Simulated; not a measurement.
# Timings for Cd3Zn13Te16: r²SCAN and HSE06

The system is a periodic cell of composition Cd3Zn13Te16. A run at the HSE06 level (64 atoms, 1×1×1 k mesh) finished in 67 s, on one NVIDIA GB300 GPU and 8 threads of an Arm Neoverse V2. Every run below took under five minutes.

Cell: 64 atoms, space group P1, edges of 12.291 Å, angles of 90°, 29.01 Å³ per atom. Single points with forces, populations and analysis of states, computed with an electronic-structure code. Settings: a 1×1×1 k mesh; no spin polarisation. Hardware for each run: one NVIDIA GB300 GPU and 8 threads of an Arm Neoverse V2.

| Method | Basis | Gap (eV) | Largest force (eV/Å) | Wall time |
| --- | --- | --- | --- | --- |
| r²SCAN | PAW, 500 eV | 1.66 | 0.098 | 7.3 s |
| HSE06 | PAW, 420 eV | 2.14 | 0.062 | 67 s |

No cost ratio is given, since the runs differ in settings.

The HSE06 run was launched with `dft run in.yaml --threads 8 --pin off --max-ram 118750MiB --runs-dir r --events-out ev --progress --plain --backend cuda --devices 0,`.

Times are wall-clock times, each measured once on a host shared with other jobs, which makes it rough. Other jobs may have used the GPU too. The program was a development build of December 2026, and later builds may differ in speed. Gaps are read on the k mesh, which can miss the band edges. The results hold for the settings shown, and need not be converged.
